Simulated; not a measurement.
# What LDA and CCSD(T) cost for C5H11Cl

C5H11Cl (SMILES CC(C)C(C)Cl) has 17 atoms, and is taken here as neutral and with spin multiplicity 1. A run at the CCSD(T)/def2-TZVPP level (351 basis functions) took 14 s, on one NVIDIA H100 GPU and 2 threads of an AMD EPYC 7R13 (Zen 3). Every run below took under a minute.

Neighbour distances: C–Cl 1.81 Å, C–C 1.51 to 1.53 Å, C–H 1.09 to 1.10 Å. Single points, computed with an electronic-structure code. Hardware for each run: one NVIDIA H100 GPU and 2 threads of an AMD EPYC 7R13 (Zen 3).

| Method | Basis | Energy (hartree) | Correlation energy (hartree) | HOMO–LUMO gap (eV) | Dipole (D) | Wall time | Notes |
| --- | --- | --- | --- | --- | --- | --- | --- |
| LDA | def2-TZVPP (351 functions) | −654.08763 | – | 6.48 | – | 3.8 s |  |
| BLYP-D4 | def2-TZVPP (351 functions) | −657.35360 | – | 6.53 | – | 2.8 s |  |
| B97M-V | def2-TZVPP (351 functions) | −657.34466 | – | 7.30 | – | 3.3 s |  |
| r²SCAN-D4 | def2-TZVPP (351 functions) | −657.30238 | – | 7.22 | 2.16 | 3.4 s | also forces |
| HSE06-D4 | def2-TZVPP (351 functions) | −657.04838 | – | 8.24 | – | 2.6 s |  |
| PBE0-D4 | def2-TZVPP (351 functions) | −657.06988 | – | 9.02 | – | 2.1 s |  |
| r²SCAN0-D4 | def2-TZVPP (351 functions) | −657.28681 | – | 9.47 | – | 2.5 s |  |
| B2PLYP | def2-TZVPP (351 functions) | −657.13044 | – | – | – | 3.0 s | 10 frozen orbitals |
| MP2 | def2-QZVPP (685 functions) | −656.51187 | −1.15185 | – | – | 6.5 s | 10 frozen orbitals |
| RPA@PBE | def2-TZVPP (351 functions) | −657.08487 | −1.80576 | – | – | 3.4 s | 10 frozen orbitals |
| CCSD(T) | def2-TZVPP (351 functions) | −656.53075 | −1.19267 | – | – | 14 s | 10 frozen orbitals |

No ratio to LDA/def2-TZVPP is drawn for the higher levels, because of different settings or a GPU on a shared host.

The CCSD(T)/def2-TZVPP run was launched with `dft run in.yaml --threads 2 --pin off --events-out ev --progress --plain --max-ram 22528MiB --backend cuda --devices 0, --max-vram 18GiB`.

Each time is the wall time of a single run on a shared host, where other jobs can slow it. Other jobs may have used the GPU too. The program was a development build of December 2026, and later builds may differ in speed. Unless noted, its times include a search for a lower state from other starts. Results belong to these settings; their convergence is not shown here.
